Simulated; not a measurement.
# The cost of calculations on Al15As15H34

Al15As15H34 has 64 atoms, and is taken here as neutral and with spin multiplicity 1. A run at the RPA@PBE/def2-SVP level (920 basis functions) finished in 21 s, on one NVIDIA H100 GPU and 11 threads of an AMD EPYC 7R13 (Zen 3), building on an earlier run. Every run below took under a minute.

Neighbour distances: Al–As 2.40 to 2.98 Å, Al–Al 2.98 Å, As–H 1.52 to 1.54 Å, Al–H 1.59 to 1.72 Å. Single points, computed with an electronic-structure code. Settings: no search from other starts. Hardware for each run: one NVIDIA H100 GPU and 11 threads of an AMD EPYC 7R13 (Zen 3).
- PBE-D4 (def2-SVP, 920 functions; density fitting; started from an earlier run; also forces): 7.0 s; energy −37183.72368 hartree, HOMO–LUMO gap 2.73 eV, dipole 15.07 D
- r²SCAN-D4 (def2-SVP, 920 functions; density fitting; started from an earlier run): 6.5 s; energy −37190.38591 hartree, HOMO–LUMO gap 3.07 eV
- HF (STO-3G, 439 functions; density fitting): 3.1 s; energy −36745.97134 hartree, HOMO–LUMO gap 10.77 eV
- PBE0-D4 (def2-SVP, 920 functions; density fitting; started from an earlier run): 10 s; energy −37185.13822 hartree, HOMO–LUMO gap 4.24 eV
- MP2 (def2-SVP, 920 functions; 210 frozen orbitals; started from an earlier run): 18 s; energy −37161.79475 hartree, correlation energy −4.67470 hartree
- RPA@PBE (def2-SVP, 920 functions; 210 frozen orbitals; started from an earlier run): 21 s; energy −37164.01844 hartree, correlation energy −7.33625 hartree

No ratio to PBE-D4/def2-SVP is drawn for the higher levels, since the runs differ in settings.

The RPA@PBE/def2-SVP run was launched with `dft run in.yaml --threads 11 --pin off --events-out ev --progress --plain --max-ram 110592MiB --backend cuda --devices 0, --max-vram 75GiB`.

Times are wall-clock times, each measured once on a host shared with other jobs, which makes it rough. The times of the program are those of a development build of December 2026. Results belong to these settings; their convergence is not shown here.
